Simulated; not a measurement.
# The cost of calculations on C2H6CaSn

C2H6CaSn has 10 atoms, and is taken here as neutral and with spin multiplicity 1. A run at the CCSD(T)/def2-SVP level (108 basis functions) finished in 23 s, on 2 threads of an Arm Neoverse V1. Every run below took under a minute.

Neighbour distances include: Ca–Sn 2.86 Å, Sn–C 2.37 Å, Ca–C 2.62 to 2.82 Å, C–C 1.53 Å. Single points, run with an electronic-structure code. Settings: core potential. Hardware for each run: 2 threads of an Arm Neoverse V1.
- PBE0 (def2-TZVPD, 220 functions; also forces): 11 s; energy −971.43798 hartree, HOMO–LUMO gap 2.10 eV, dipole 4.89 D
- MP2 (def2-TZVPP, 232 functions; 11 frozen orbitals): 15 s; energy −970.22660 hartree, correlation energy −0.91358 hartree
- CCSD(T) (def2-SVP, 108 functions; 11 frozen orbitals): 23 s; energy −969.75293 hartree, correlation energy −0.62114 hartree

No ratio to PBE0/def2-TZVPD is drawn for MP2/def2-TZVPP or CCSD(T)/def2-SVP, since the runs differ in settings.

The CCSD(T)/def2-SVP run was launched with `dft run input.yaml --threads 2 --pin off --max-ram 4350MiB --events-out events.jsonl --progress --plain --runs-dir runs`.

Times are wall-clock times, each measured once on a host shared with other jobs, which makes it rough. The program was a development build of December 2026, and later builds may differ in speed. Unless noted, its times include a search for a lower state from other starts. Results belong to these settings; their convergence is not shown here.
